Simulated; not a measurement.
# The cost of calculations on AlBSiH5O

AlBSiH5O has 9 atoms, and is taken here with a charge of +1 and with spin multiplicity 1. A run at the CCSD(T)/def2-TZVPP level (216 basis functions) finished in 60 s, on 2 threads of an Arm Neoverse V2. Every run below took under five minutes.

Neighbour distances include: Al–Si 2.46 Å, Al–B 2.08 Å, B–O 1.20 Å, Si–H 1.48 Å. No bond of normal length joins AlBSiH3O and H2, which come within 2.15 Å. Single points, computed with an electronic-structure code. Settings: def2-TZVPP (216 functions). Each one ran with 2 threads of an Arm Neoverse V2.
- PBE-D4: 2.1 s; energy −634.36532 hartree
- r²SCAN-D4: 5.0 s; energy −634.65869 hartree
- B3LYP-D4: 3.0 s; energy −634.83553 hartree
- PBE0-D4: 3.0 s; energy −634.41556 hartree, HOMO–LUMO gap 5.62 eV
- ωB97M-V: 11 s; energy −634.68654 hartree
- CCSD(T) (12 frozen orbitals): 60 s; energy −633.68883 hartree, correlation energy −0.58913 hartree

With matching settings and hardware, r²SCAN-D4 took about 2.3 times as long as PBE-D4, ωB97M-V about 4.9 times and CCSD(T) about 28 times.

The CCSD(T) run was launched with `dft run in.yaml --threads 2 --pin off --events-out ev --progress --plain --max-ram 4352MiB`.

Times are wall-clock times, each measured once on a shared host, where other jobs can slow it. The times of the program are those of a development build of December 2026. Unless noted, its times include a search for a lower state from other starts. Results belong to these settings; their convergence is not shown here.
